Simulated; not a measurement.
# CsBH4 at 3 levels of theory: results, times and hardware

The system is a periodic cell of composition CsBH4. A run at the HSE06 level (6 atoms, 6×6×6 k mesh) took 52 min, on 1 thread of an Intel Xeon at 2.5 GHz (Skylake/Cascade Lake).

Cell: 6 atoms, edges of 5.256 Å, angles of 59.9°, 17.08 Å³ per atom. Single points, computed with an electronic-structure code. Settings: a 6×6×6 k mesh; no spin polarisation. Each run used 1 thread of an Intel Xeon at 2.5 GHz (Skylake/Cascade Lake).

| Method | Basis | Gap (eV) | Pressure (GPa) | Largest force (eV/Å) | Wall time | Notes |
| --- | --- | --- | --- | --- | --- | --- |
| PBE | PAW, 420 eV | 5.72 | 0.0 | 0.002 | 3.1 min | also forces, stress, bands on a path, DOS, Bader charges, populations and fields on a grid |
| r²SCAN | PAW, 500 eV | 6.13 | – | – | 28 s | started from an earlier run; also analysis of states |
| HSE06 | PAW, 420 eV | 6.93 | −0.4 | 0.094 | 52 min | also forces, stress, bands on a path, DOS, populations and fields on a grid |

No ratio to PBE is drawn for r²SCAN or HSE06, since the runs differ in settings. From PBE to HSE06 the gap goes from 5.72 to 6.93 eV.

The HSE06 run was launched with `dft run input.yaml --threads 1 --pin off --max-ram 2560MiB --backend cpu --events-out ev --progress --plain --runs-dir out`.

Times are wall-clock times, each measured once on a host shared with other jobs, which makes it rough. The program was a development build of December 2026, and later builds may differ in speed. Gaps are read on the k mesh, which can miss the band edges. The results hold for the settings shown, and need not be converged.
